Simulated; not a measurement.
# What PBE and CCSD(T) cost for Si2H3S

Si2H3S has 6 atoms, and is taken here as neutral and with spin multiplicity 2. A run at the CCSD(T)/def2-TZVPP level (168 basis functions) needed 77 s, on 2 threads of an Arm Neoverse V1.

Neighbour distances: Si–S 1.93 Å, Si–Si 2.23 Å, Si–H 1.58 Å, H–H 0.75 Å. No bond of normal length joins Si2HS and H2, which come within 3.04 Å. Single points, run with an electronic-structure code. Settings: def2-TZVPP (168 functions); unrestricted. Each one ran with 2 threads of an Arm Neoverse V1.

| Method | Energy (hartree) | Correlation energy (hartree) | Wall time | Notes |
| --- | --- | --- | --- | --- |
| PBE-D4 | −978.47512 | – | 3.1 s |  |
| r²SCAN-D4 | −978.85515 | – | 9.0 s |  |
| B3LYP-D4 | −979.00250 | – | 5.5 s |  |
| PBE0-D4 | −978.55166 | – | 6.0 s |  |
| ωB97M-V | −978.85874 | – | 17 s |  |
| CCSD(T) | −977.55820 | −0.47238 | 77 s | 15 frozen orbitals |

No ratio to PBE-D4 is drawn for the higher levels, because of different settings or searches for a lower state.

The CCSD(T) run was launched with `dft run in.yaml --threads 2 --pin off --events-out ev --progress --plain --max-ram 4352MiB`.

Each time is the wall time of a single run on a shared host, where other jobs can slow it. The times of the program are those of a development build of December 2026. Unless noted, its times include a search for a lower state from other starts. The results hold for the settings shown, and need not be converged.
